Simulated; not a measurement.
# CH5GaSn: results and run times by method

CH5GaSn (SMILES [CH3][GaH][SnH]) has 8 atoms, and is taken here as neutral and with spin multiplicity 1. A run at the CCSD(T)/def2-TZVP level (159 basis functions) needed 23 s, on 2 threads of an Intel Xeon 6975P-C (Granite Rapids).

Neighbour distances include: Ga–Sn 2.71 Å, Ga–C 2.06 Å, Sn–H 1.79 Å, Ga–H 1.66 Å. Single points, computed with an electronic-structure code. Hardware for each run: 2 threads of an Intel Xeon 6975P-C (Granite Rapids).
- r²SCAN-D4 (def2-SVP, 97 functions; no search from other starts; core potential): 1.1 s; energy −2179.99815 hartree, HOMO–LUMO gap 1.56 eV
- HF (STO-3G, 55 functions): 1.3 s; energy −7904.43066 hartree

No cost ratio is given, since the runs differ in settings.

Another geometry was used too. Neighbour distances include: Ga–Sn 2.67 Å, Ga–C 1.98 Å, Sn–H 1.79 Å, Ga–H 1.59 Å. Single point, run with an electronic-structure code. Settings: def2-TZVP (159 functions); core potential. CCSD(T) (14 frozen orbitals) took 23 s on 2 threads of an Intel Xeon 6975P-C (Granite Rapids). Result: energy −2178.11732 hartree, correlation energy −0.74928 hartree.

The CCSD(T)/def2-TZVP run was launched with `dft run input.yaml --threads 2 --pin off --max-ram 4350MiB --events-out events.jsonl --progress --plain --runs-dir runs`.

Times are wall-clock times, each measured once on a shared host, where other jobs can slow it. The times of the program are those of a development build of December 2026. Unless noted, its times include a search for a lower state from other starts. Results belong to these settings; their convergence is not shown here.
